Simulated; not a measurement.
What PBE and CCSD(T) cost for GeAsH7S

GeAsH7S has 10 atoms, and is taken here as neutral and with spin multiplicity 1. A run at the CCSD(T)/def2-TZVPP level (236 basis functions) needed 88 s, on 8 threads of an Arm Neoverse V2. Every run below took under five minutes.

Neighbour distances: Ge–S 2.23 Å, As–H 1.52 Å, Ge–H 1.53 to 1.54 Å, S–H 1.34 Å. No bond of normal length joins GeH4S and AsH3, which come within 3.56 Å. The geometry need not be a minimum. Single points, computed with an electronic-structure code. Each run used 8 threads of an Arm Neoverse V2.

Method     Basis                       Energy (hartree)  Correlation energy (hartree)  HOMO–LUMO gap (eV)  Wall time  Notes
LDA        def2-TZVPP (236 functions)  −4707.39522       –                             –                   0.65 s
PBE-D4     def2-TZVPP (236 functions)  −4714.45511       –                             –                   1.0 s
B97M-V     def2-TZVPP (236 functions)  −4714.39279       –                             –                   3.9 s
r²SCAN-D4  def2-TZVPP (236 functions)  −4715.24117       –                             –                   2.2 s
HF         STO-3G (52 functions)       −4658.28427       –                             –                   0.15 s
B3LYP-D4   def2-TZVPP (236 functions)  −4715.41873       –                             –                   1.6 s
PBE0-D4    def2-TZVPP (236 functions)  −4714.61480       –                             7.29                1.9 s
ωB97M-V    def2-TZVPP (236 functions)  −4714.99703       –                             –                   4.7 s
B2PLYP     def2-TZVPP (236 functions)  −4714.40951       –                             –                   2.7 s      23 frozen orbitals
MP2        def2-QZVPP (458 functions)  −4712.58762       −1.30184                      –                   11 s       23 frozen orbitals
RPA@PBE    def2-TZVPP (236 functions)  −4712.35863       −1.23923                      –                   2.4 s      23 frozen orbitals
CCSD(T)    def2-TZVPP (236 functions)  −4712.00184       −0.81526                      –                   88 s       23 frozen orbitals

At the same numerical settings on the same kind of machine, B2PLYP/def2-TZVPP took about 2.7 times as long as PBE-D4/def2-TZVPP, RPA@PBE/def2-TZVPP about 2.4 times and CCSD(T)/def2-TZVPP about 88 times. No ratio to PBE-D4/def2-TZVPP is drawn for MP2/def2-QZVPP, since the runs differ in settings.

The CCSD(T)/def2-TZVPP run was launched with:
    dft run in.yaml --threads 8 --pin off --events-out ev --progress --plain --max-ram 19148MiB

Times are wall-clock times, each measured once on a host shared with other jobs, which makes it rough. The times of the program are those of a development build of December 2026. Unless noted, its times include a search for a lower state from other starts. Results belong to these settings; their convergence is not shown here.
